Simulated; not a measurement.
# Li3Si2 at 5 levels of theory: results, times and hardware

Li3Si2 has 5 atoms, and is taken here as neutral and with spin multiplicity 2. A run at the CCSD(T)/def2-TZVPP level (141 basis functions) needed 26 s, on 4 threads of an Arm Neoverse V1, building on an earlier run.

Neighbour distances: Si–Si 2.15 Å, Li–Si 2.48 to 2.65 Å, Li–Li 2.95 to 3.18 Å. Single points, computed with an electronic-structure code. Settings: unrestricted; no search from other starts; started from an earlier run. Hardware for each run: 4 threads of an Arm Neoverse V1.
- LDA (def2-TZVP, 116 functions): 0.80 s; energy −598.83206 hartree
- revPBE-D4 (def2-TZVP, 116 functions): 1.7 s; energy −601.42853 hartree
- r²SCAN-D4 (def2-TZVP, 116 functions): 4.1 s; energy −601.46856 hartree
- PBE0-D4 (def2-TZVP, 116 functions): 2.4 s; energy −601.23941 hartree
- CCSD(T) (def2-TZVPP, 141 functions; 10 frozen orbitals): 26 s; energy −600.58702 hartree, correlation energy −0.39484 hartree

No ratio to LDA/def2-TZVP is drawn for r²SCAN-D4/def2-TZVP, PBE0-D4/def2-TZVP or CCSD(T)/def2-TZVPP, because of different settings or a start from an earlier run. ⟨S²⟩ of the unrestricted determinant reaches 1.45, against 0.75 for a pure spin state. The T1 diagnostic reaches 0.071, so coupled cluster is less dependable here than usual.

The CCSD(T)/def2-TZVPP run was launched with `dft run in.yaml --threads 4 --pin off --events-out ev --progress --plain --max-ram 3916MiB`.

Each time is the wall time of a single run on a shared host, where other jobs can slow it. The program was a development build of December 2026, and later builds may differ in speed. Results belong to these settings; their convergence is not shown here.
